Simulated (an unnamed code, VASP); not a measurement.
# LuAs3N4: results and run times by method

The system is a crystal of composition LuAs3N4. A relaxation of cell and atoms at the r²SCAN+rVV10 level (8 atoms, 6×6×6 k mesh) needed 10 s in the unnamed code, on 4 threads of an Intel Xeon 6975P-C (Granite Rapids).

Starting cell: 8 atoms, space group Im-3m, edges of 4.897 Å, angles of 109.5°, 11.30 Å³ per atom. Relaxation of cell and atoms, computed with the unnamed code. Settings: plane waves to 500 eV with PAW; a 6×6×6 k mesh; no spin polarisation. r²SCAN+rVV10 took 10 s on 4 threads of an Intel Xeon 6975P-C (Granite Rapids). Result: relaxed volume 11.51 Å³/atom, no gap.

The cell is the same as at the start above. Single point, computed with VASP 6.6.1. Settings: plane waves to 600 eV with PAW (As, Lu, N); a 6×6×6 k mesh; no spin polarisation; PBEsol. Result: no gap, pressure 0.3 GPa.

The r²SCAN+rVV10 run was launched with `dft run input.yaml --threads 4 --pin off --max-ram 4608MiB --backend cpu --events-out ev --progress --plain --runs-dir out`.

Times are wall-clock times, each measured once on a shared host, where other jobs can slow it. The unnamed code was a development build of December 2026, and later builds may differ in speed. Results belong to these settings; their convergence is not shown here.
